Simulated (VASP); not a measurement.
# How long does r²SCAN take for VOF2?

The system is a periodic cell of composition VOF2. A run at the r²SCAN+U level (4 atoms, 8×8×10 k mesh) finished in 12 min in VASP, with 4 MPI ranks on an AMD EPYC 7R13 (Zen 3).

Starting cell: 4 atoms, edges of 5.377, 5.377 and 3.020 Å, angles of 106°, 106° and 40.4°, 13.52 Å³ per atom. Relaxation of cell and atoms, run with VASP 6.6.1. Further output: populations. Settings: plane waves to 600 eV with PAW (F, O, V_sv); an 8×8×10 k mesh; spin-polarised. PBEsol+U (U = 3.25 eV on V) took 42 min with 4 MPI ranks on an Intel Xeon 6975P-C (Granite Rapids). Result: relaxed volume 12.50 Å³/atom, gap 1.95 eV, net moment 1.00 μB.

Another cell: 4 atoms, space group Imm2, edges of 5.256, 5.256 and 3.017 Å, angles of 106.7°, 106.7° and 41.3°, 13.09 Å³ per atom. Single point with forces, stress, populations and fields on a grid, run with VASP 6.6.1. Settings: plane waves to 520 eV with PAW (F, O, V_sv); an 8×8×10 k mesh; spin-polarised; symmetry off. r²SCAN+U (U = 3.25 eV on V) took 12 min with 4 MPI ranks on an AMD EPYC 7R13 (Zen 3). Result: gap 3.02 eV, pressure 3.4 GPa, largest force 1.160 eV/Å, net moment 1.00 μB.

The forces show that the atoms are well away from equilibrium. The time of r²SCAN+U includes a first step with PBE, which took 2.6 min.

Each step of the r²SCAN+U run was launched with `mpirun -np 4 vasp_std > vasp.out`.

Each time is the wall time of a single run on a shared host, where other jobs can slow it. Gaps are read on the k mesh, which can miss the band edges. The results hold for the settings shown, and need not be converged.
